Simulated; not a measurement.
# C2H4BrFSi: results and run times by method

C2H4BrFSi has 9 atoms, and is taken here with a charge of +1 and with spin multiplicity 2. A run at the CCSD(T)/def2-TZVPP level (239 basis functions) finished in 31 s, on one NVIDIA H100 GPU and 2 threads of an AMD EPYC 7R13 (Zen 3). Every run below took under five minutes.

Neighbour distances include: Si–Br 2.21 Å, Si–F 1.59 Å, Si–C 1.84 Å, C–C 1.33 Å. Single points, computed with an electronic-structure code. Settings: unrestricted.

| Method | Basis | Energy (hartree) | Correlation energy (hartree) | Wall time | Hardware | Notes |
| --- | --- | --- | --- | --- | --- | --- |
| PBE-D4 | def2-TZVPP (239 functions) | −3041.18784 | – | 27 s | 2 threads, AMD EPYC 7R13 (Zen 3) |  |
| r²SCAN-D4 | def2-TZVPP (239 functions) | −3041.78977 | – | 38 s | 2 threads, AMD EPYC 7R13 (Zen 3) |  |
| B3LYP-D4 | def2-TZVPP (239 functions) | −3041.97811 | – | 34 s | 2 threads, AMD EPYC 7R13 (Zen 3) |  |
| PBE0-D4 | def2-TZVPP (239 functions) | −3041.30410 | – | 26 s | 2 threads, AMD EPYC 7R13 (Zen 3) |  |
| ωB97M-V | def2-TZVPP (239 functions) | −3041.67649 | – | 1.7 min | 2 threads, AMD EPYC 7R13 (Zen 3) |  |
| B2PLYP | def2-TZVPP (239 functions) | −3041.27950 | – | 48 s | 2 threads, AMD EPYC 7R13 (Zen 3) | 17 frozen orbitals |
| MP2 | def2-QZVPP (450 functions) | −3040.03541 | −1.26932 | 33 s | 1 × NVIDIA H100 + 2 threads, AMD EPYC 7R13 (Zen 3) | 17 frozen orbitals |
| CCSD(T) | def2-TZVPP (239 functions) | −3039.67750 | −0.97860 | 31 s | 1 × NVIDIA H100 + 2 threads, AMD EPYC 7R13 (Zen 3) | 17 frozen orbitals |

No ratio to PBE-D4/def2-TZVPP is drawn for the higher levels, because of different hardware or settings or searches for a lower state. The T1 diagnostic reaches 0.051, so coupled cluster is less dependable here than usual.

The CCSD(T)/def2-TZVPP run was launched with `dft run in.yaml --threads 2 --pin off --events-out ev --progress --plain --max-ram 32768MiB --backend cuda --devices 0, --max-vram 18GiB`.

Each time is the wall time of a single run on a host shared with other jobs, which makes it rough. Other jobs may have used the GPU too. The times of the program are those of a development build of December 2026. Unless noted, its times include a search for a lower state from other starts. Results belong to these settings; their convergence is not shown here.
